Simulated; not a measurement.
# What PBE and B2PLYP cost for C5H6O3

C5H6O3 (SMILES Cc1oc(=O)oc1C) has 14 atoms, and is taken here as neutral and with spin multiplicity 1. A run at the B2PLYP/def2-TZVPP level finished in 7.1 s, on 8 threads of an Arm Neoverse V2.

Neighbour distances: C–O 1.19 to 1.38 Å, C–C 1.33 to 1.47 Å, C–H 1.09 Å. Single points, run with an electronic-structure code. Settings: def2-TZVPP. Hardware for each run: 8 threads of an Arm Neoverse V2.

| Method | Energy (hartree) | Wall time | Notes |
| --- | --- | --- | --- |
| LDA | −416.62605 | 1.4 s |  |
| PBE-D4 | −419.52737 | 2.2 s |  |
| r²SCAN-D4 | −419.77821 | 4.3 s |  |
| B3LYP-D4 | −420.01348 | 3.0 s |  |
| PBE0-D4 | −419.53633 | 3.0 s |  |
| ωB97M-V | −419.85481 | 8.1 s |  |
| B2PLYP | −419.67682 | 7.1 s | 8 frozen orbitals |

With matching settings and hardware, r²SCAN-D4 took about 1.9 times as long as PBE-D4, ωB97M-V about 3.6 times and B2PLYP about 3.2 times.

The B2PLYP run was launched with `dft run input.yaml --threads 8 --pin off --max-ram 22528MiB --backend cpu --events-out ev --progress --plain --runs-dir out`.

Times are wall-clock times, each measured once on a shared host, where other jobs can slow it. The times of the program are those of a development build of December 2026. Unless noted, its times include a search for a lower state from other starts. Results belong to these settings; their convergence is not shown here.
